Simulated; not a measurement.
# What HF and r²SCAN cost for CH5NOSn

CH5NOSn has 9 atoms, and is taken here as neutral and with spin multiplicity 1. A run at the r²SCAN-D4/def2-SVP level (93 basis functions) took 2.7 s, on 2 threads of an Arm Neoverse N1.

Neighbour distances: Sn–N 1.83 Å, C–O 1.20 Å, N–H 1.01 Å, C–H 1.10 Å. No bond of normal length joins CH2O, SnNH, H and H, which come within 0.80 Å. Single points, run with an electronic-structure code. Each run used 2 threads of an Arm Neoverse N1.
- r²SCAN-D4 (def2-SVP, 93 functions; no search from other starts; core potential): 2.7 s; energy −385.13572 hartree
- HF (STO-3G, 47 functions): 0.71 s; energy −6130.98637 hartree

No ratio is drawn from the two times, since the runs differ in settings.

The r²SCAN-D4/def2-SVP run was launched with `dft run input.yaml --threads 2 --pin off --max-ram 4350MiB --events-out events.jsonl --progress --plain --runs-dir runs`.

Times are wall-clock times, each measured once on a shared host, where other jobs can slow it. The program was a development build of December 2026, and later builds may differ in speed. Unless noted, its times include a search for a lower state from other starts. Results belong to these settings; their convergence is not shown here.
